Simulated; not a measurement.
# Timings for C5H9: PBE, MP2 and more

C5H9 has 14 atoms, and is taken here with a charge of +1 and with spin multiplicity 1. A run at the MP2/def2-QZVPP level (550 basis functions) finished in 58 s, on 4 threads of an Intel Xeon at 2.5 GHz (Skylake/Cascade Lake). Every run below took under five minutes.

Neighbour distances: C–C 1.43 to 1.73 Å, C–H 1.08 to 1.10 Å. Single points, computed with an electronic-structure code. Each run used 4 threads of an Intel Xeon at 2.5 GHz (Skylake/Cascade Lake).

| Method | Basis | Energy (hartree) | Correlation energy (hartree) | Wall time | Notes |
| --- | --- | --- | --- | --- | --- |
| LDA | def2-TZVPP | −193.83789 | – | 2.8 s |  |
| PBE-D4 | def2-TZVPP | −195.42898 | – | 4.3 s |  |
| r²SCAN-D4 | def2-TZVPP | −195.57441 | – | 7.1 s |  |
| B3LYP-D4 | def2-TZVPP | −195.71270 | – | 5.7 s |  |
| PBE0-D4 | def2-SVP (115 functions) | −195.24967 | – | 2.3 s |  |
| ωB97M-V | def2-TZVPP | −195.58756 | – | 14 s |  |
| B2PLYP | def2-TZVPP | −195.50369 | – | 13 s | 5 frozen orbitals |
| MP2 | def2-QZVPP (550 functions) | −195.23130 | −0.87404 | 58 s | 5 frozen orbitals |
| CCSD(T) | def2-TZVPP | −195.25405 | −0.90577 | 3.9 min | 5 frozen orbitals |

With matching settings and hardware, ωB97M-V/def2-TZVPP took about 3.3 times as long as PBE-D4/def2-TZVPP, B2PLYP/def2-TZVPP about 3.1 times and CCSD(T)/def2-TZVPP about 55 times. No ratio to PBE-D4/def2-TZVPP is drawn for PBE0-D4/def2-SVP or MP2/def2-QZVPP, since the runs differ in settings.

The MP2/def2-QZVPP run was launched with `dft run input.yaml --threads 4 --pin off --max-ram 10240MiB --backend cpu --events-out ev --progress --plain --runs-dir out`.

Times are wall-clock times, each measured once on a shared host, where other jobs can slow it. The times of the program are those of a development build of December 2026. Unless noted, its times include a search for a lower state from other starts. Results belong to these settings; their convergence is not shown here.
